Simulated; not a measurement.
# In8P7Cl3 at 2 levels of theory: results, times and hardware

In8P7Cl3 has 18 atoms, and is taken here as neutral and with spin multiplicity 3, which need not be its ground state. A run at the PBE0-D4/def2-TZVP level (770 basis functions) finished in 38 s, on one NVIDIA H100 GPU and 2 threads of an AMD EPYC 7R13 (Zen 3). Every run below took under a minute.

Neighbour distances: In–In 3.06 to 3.51 Å, In–Cl 2.50 to 2.91 Å, In–P 2.38 to 2.64 Å. Single points, run with an electronic-structure code. Settings: def2-TZVP (770 functions); unrestricted; no search from other starts; density fitting; core potential. Each run used one NVIDIA H100 GPU and 2 threads of an AMD EPYC 7R13 (Zen 3).

| Method | Energy (hartree) | Wall time | Notes |
| --- | --- | --- | --- |
| PBE-D4 | −5290.27909 | 37 s | started from an earlier run |
| PBE0-D4 | −5290.53871 | 38 s |  |

No cost ratio is given, since the runs differ in settings. A busy host probably lengthened the runs of PBE-D4 and PBE0-D4.

The PBE0-D4 run was launched with `dft run in.yaml --threads 2 --pin off --events-out ev --progress --plain --max-ram 32768MiB --backend cuda --devices 0, --max-vram 18GiB`.

Times are wall-clock times, each measured once on a host shared with other jobs, which makes it rough. Other jobs may have used the GPU too. The program was a development build of December 2026, and later builds may differ in speed. The results hold for the settings shown, and need not be converged.
